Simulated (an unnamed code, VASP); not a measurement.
# ZrSe2 at 4 levels of theory: results, times and hardware

The system is a sheet of composition ZrSe2. A run at the G₀W₀+BSE@PBE level (3 atoms, 10×10×1 k mesh) finished in 20 min in VASP, with 4 MPI ranks on an AMD EPYC 7R13 (Zen 3).

Cell: 3 atoms, edges of 3.798, 3.798 and 19.096 Å, angles of 90°, 90° and 120°. Single points, run with VASP 6.6.1. Settings: no spin polarisation.
- AM05 (plane waves to 400 eV with PAW (Se, Zr_sv); 5×5×1 mesh; also forces): 4.4 min with 1 MPI rank on an Intel Xeon Platinum 8375C (Ice Lake); gap 0.59 eV, largest force 0.027 eV/Å
- G₀W₀+BSE@PBE (plane waves to 350 eV with PAW (Se_GW, Zr_sv_GW); 10×10×1 mesh; 132 bands; screening to 80 eV; BSE over 1 filled and 1 empty bands; PRECFOCK = Fast in GW): 20 min with 4 MPI ranks on an AMD EPYC 7R13 (Zen 3); gap 1.59 eV, lowest direct exciton 1.80 eV

No ratio is drawn from the two times, since the runs differ in hardware and settings. The 1.59 eV of G₀W₀+BSE@PBE is a quasiparticle gap; its starting point has 0.59 eV. The exciton of G₀W₀+BSE@PBE is to be compared with that run's direct quasiparticle gap of 2.29 eV. Of the 20 min for G₀W₀+BSE@PBE, the GW step itself took 11 min and the BSE step took 6.8 s.

Another structure of this composition: 3 atoms, edges of 3.700, 3.700 and 19.184 Å, angles of 90°, 90° and 120°. Single points with fields on a grid, run with the unnamed code. Settings: plane waves to 420 eV with PAW (an earlier set); no spin polarisation. Each run used 2 threads of an Intel Xeon 6975P-C (Granite Rapids).
- PBEsol (12×12×1 mesh; also forces): gap 0.21 eV, largest force 0.047 eV/Å
- PBE0 (6×6×1 mesh): gap 1.52 eV

Each step of the G₀W₀+BSE@PBE run was launched with `mpirun -np 4 vasp_std > vasp.out`.

Each time is the wall time of a single run on a host shared with other jobs, which makes it rough. Gaps are read on the k mesh, which can miss the band edges. The results hold for the settings shown, and need not be converged.
